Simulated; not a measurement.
# Timings for CHClGa: PBE, CCSDT(Q) and more

CHClGa has 4 atoms, and is taken here as neutral and with spin multiplicity 6, which need not be its ground state. A run at the CCSDT(Q)/cc-pVDZ level (64 basis functions) needed 1.9 min, on 1 thread of an Arm Neoverse V2.

Neighbour distances: Ga–Cl 2.18 Å, Ga–C 1.94 Å, C–H 1.09 Å. Single points, computed with an electronic-structure code. Settings: cc-pVDZ (64 functions). Each one ran with 1 thread of an Arm Neoverse V2.

| Method | Energy (hartree) | Correlation energy (hartree) | Dipole (D) | Wall time | Notes |
| --- | --- | --- | --- | --- | --- |
| PBE | −2422.85600 | – | – | 14 s | unrestricted |
| r²SCAN | −2423.33516 | – | 1.92 | 35 s | unrestricted; also forces |
| HF | −2420.91707 | – | – | 5.5 s | unrestricted |
| B3LYP | −2423.44753 | – | – | 7.0 s | unrestricted |
| BHLYP | −2423.34416 | – | – | 13 s | unrestricted |
| HSE06 | −2422.92917 | – | – | 11 s | unrestricted |
| B2PLYP | −2422.77678 | – | – | 16 s | 20 frozen orbitals; unrestricted |
| MP2 | −2421.16198 | −0.24492 | – | 11 s | 15 frozen orbitals; unrestricted; also forces |
| RPA@PBE | −2421.32396 | −0.46891 | – | 24 s | 20 frozen orbitals; unrestricted |
| MRCISD+Q(13,11) | −2421.18640 | – | – | 43 s | frozen core; restricted open-shell |
| CCSD(T) | −2421.18796 | −0.27090 | – | 44 s | 20 frozen orbitals; unrestricted; also forces |
| CCSDT(Q) | −2421.18945 | −0.27237 | – | 1.9 min | 20 frozen orbitals; unrestricted |

No ratio to PBE is drawn for the higher levels, because of different settings or searches for a lower state. CCSDT(Q) lies 1.49 millihartree below CCSD(T).

The CCSDT(Q) run was launched with `dft run in.yaml --threads 1 --pin off --events-out ev --progress --plain --max-ram 2393MiB`.

Times are wall-clock times, each measured once on a host shared with other jobs, which makes it rough. The times of the program are those of a development build of December 2026. Unless noted, its times include a search for a lower state from other starts. Results belong to these settings; their convergence is not shown here.
